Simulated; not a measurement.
# What PBE and CCSDT(Q) cost for GaPH2

GaPH2 has 4 atoms, and is taken here with a charge of +1 and with spin multiplicity 4, which need not be its ground state. A run at the CCSDT(Q)/cc-pVDZ level (55 basis functions) took 37 s, on 1 thread of an AMD EPYC.

Neighbour distances: Ga–P 2.32 Å, Ga–H 1.57 Å. Single points, run with an electronic-structure code. Settings: cc-pVDZ (55 functions); unrestricted. Each run used 1 thread of an AMD EPYC.

| Method | Energy (hartree) | Correlation energy (hartree) | Wall time | Notes |
| --- | --- | --- | --- | --- |
| PBE | −2266.50418 | – | 9.0 s |  |
| r²SCAN | −2266.91930 | – | 18 s |  |
| HF | −2264.77750 | – | 2.6 s |  |
| B3LYP | −2267.02743 | – | 6.0 s |  |
| PBE0 | −2266.57624 | – | 7.0 s |  |
| ωB97M-V | −2266.82475 | – | 22 s |  |
| B2PLYP | −2266.41040 | – | 6.5 s | 19 frozen orbitals |
| RPA@PBE | −2265.01312 | −0.27235 | 15 s | 19 frozen orbitals |
| CCSD(T) | −2264.93602 | −0.15852 | 8.5 s | 19 frozen orbitals |
| CCSDT(Q) | −2264.93716 | −0.15966 | 37 s | 19 frozen orbitals |

No ratio to PBE is drawn for the higher levels, because of searches for a lower state. CCSDT(Q) lies 1.14 millihartree below CCSD(T).

The CCSDT(Q) run was launched with `dft run in.yaml --threads 1 --pin off --events-out ev --progress --plain --max-ram 2393MiB`.

Each time is the wall time of a single run on a host shared with other jobs, which makes it rough. The program was a development build of December 2026, and later builds may differ in speed. Unless noted, its times include a search for a lower state from other starts. The results hold for the settings shown, and need not be converged.
